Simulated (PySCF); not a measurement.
# What WP04 and B3LYP cost for C5H8FN

C5H8FN (SMILES CC(F)C(C)C#N) has 15 atoms, and is taken here as neutral and with spin multiplicity 1. A run at the B3LYP/def2-SVP level (138 basis functions) took 6.5 s in PySCF, on 1 thread of an Arm Neoverse V1. Every run below took under a minute.

Neighbour distances: C–F 1.38 Å, C–N 1.14 Å, C–C 1.44 to 1.54 Å, C–H 1.09 to 1.10 Å. NMR calculation with field gradients, run with PySCF 2.14.0 (with in-house routines). Settings: pcSseg-1 (159 functions); density fitting; continuum solvent, dimethylsulfoxide. WP04 took 18 s on 1 thread of an Arm Neoverse V1. Result: mean C shielding 114.6 ppm, mean H shielding 29.73 ppm, HOMO–LUMO gap 8.82 eV.

The geometry is the same as above. Single point, computed with PySCF 2.14.0 (with in-house routines). Settings: def2-SVP (138 functions); density fitting; continuum solvent, dimethylsulfoxide. B3LYP took 6.5 s on 1 thread of an Arm Neoverse V1. Result: energy −349.67754 hartree, HOMO–LUMO gap 9.47 eV, dipole 2.62 D.

Times are wall-clock times, each measured once on a shared host, where other jobs can slow it. Results belong to these settings; their convergence is not shown here.
